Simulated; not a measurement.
# The cost of calculations on CHAlS2

CHAlS2 has 5 atoms, and is taken here as neutral and with spin multiplicity 1. A run at the r²SCAN-D4/def2-SVP level (73 basis functions) took 3.9 s, on 1 thread of an Intel Xeon at 2.5 GHz (Skylake/Cascade Lake).

Neighbour distances: Al–S 2.09 Å, C–S 1.54 Å, Al–C 2.00 Å, Al–H 1.53 Å. Single points, computed with an electronic-structure code. Each run used 1 thread of an Intel Xeon at 2.5 GHz (Skylake/Cascade Lake).

| Method | Basis | Energy (hartree) | Wall time | Notes |
| --- | --- | --- | --- | --- |
| r²SCAN-D4 | def2-SVP (73 functions) | −1077.03975 | 3.9 s | no search from other starts |
| HF | STO-3G (33 functions) | −1063.22431 | 0.70 s |  |

No cost ratio is given, since the runs differ in settings.

The r²SCAN-D4/def2-SVP run was launched with `dft run input.yaml --threads 1 --pin off --max-ram 2610MiB --events-out events.jsonl --progress --plain --runs-dir runs`.

Times are wall-clock times, each measured once on a shared host, where other jobs can slow it. The times of the program are those of a development build of December 2026. Unless noted, its times include a search for a lower state from other starts. The results hold for the settings shown, and need not be converged.
